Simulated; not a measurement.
# PoI3: results and run times by method

The system is a crystal of composition PoI3. A run at the r²SCAN level (4 atoms, 6×6×6 k mesh) needed 29 s, on 2 threads of an Arm Neoverse V1. Every run below took under a minute.

Cell: 4 atoms, space group Pm-3m, edges of 6.175 Å, angles of 90°, 58.87 Å³ per atom. Single points with forces, stress and populations, run with an electronic-structure code. Settings: plane waves to 600 eV with PAW; a 6×6×6 k mesh; no spin polarisation. Each one ran with 2 threads of an Arm Neoverse V1.

| Method | Gap (eV) | Pressure (GPa) | Wall time | Notes |
| --- | --- | --- | --- | --- |
| LDA | none | −1.6 | 14 s |  |
| PBEsol | none | −1.0 | 15 s |  |
| r²SCAN | none | −0.4 | 29 s | also fields on a grid |

No ratio to LDA is drawn for r²SCAN, since the runs differ in settings.

The r²SCAN run was launched with `dft run input.yaml --threads 2 --pin off --max-ram 3072MiB --backend cpu --events-out ev --progress --plain --runs-dir out`.

Each time is the wall time of a single run on a host shared with other jobs, which makes it rough. The program was a development build of December 2026, and later builds may differ in speed. The results hold for the settings shown, and need not be converged.
